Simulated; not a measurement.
# What PBE and r²SCAN cost for Sr2Si

The system is a crystal of composition Sr2Si. A relaxation of cell and atoms at the r²SCAN level (6 atoms, 12×12×6 k mesh) needed 95 s, on 1 thread of a virtual AMD Turin (Zen 5). Every run below took under five minutes.

Starting cell: 6 atoms, space group P6_3/mmc, edges of 5.405, 5.405 and 7.483 Å, angles of 90°, 90° and 120°, 31.56 Å³ per atom. Relaxation of cell and atoms, run with an electronic-structure code. Settings: plane waves to 500 eV with PAW; a 12×12×6 k mesh; no spin polarisation. r²SCAN took 95 s on 1 thread of a virtual AMD Turin (Zen 5). Result: relaxed volume 31.71 Å³/atom, no gap.

Starting cell: 6 atoms, space group P6_3/mmc, edges of 5.420, 5.420 and 7.478 Å, angles of 90°, 90° and 120°, 31.71 Å³ per atom. Relaxation of cell and atoms, computed with an electronic-structure code. Settings: plane waves to 420 eV with PAW; a 12×12×6 k mesh; no spin polarisation. PBE took 83 s on 1 thread of an Arm Neoverse V1. Result: relaxed volume 31.88 Å³/atom, no gap.

The r²SCAN run was launched with `dft run input.yaml --threads 1 --pin off --max-ram 2560MiB --backend cpu --events-out ev --progress --plain --runs-dir out`.

Times are wall-clock times, each measured once on a shared host, where other jobs can slow it. The program was a development build of December 2026, and later builds may differ in speed. Results belong to these settings; their convergence is not shown here.
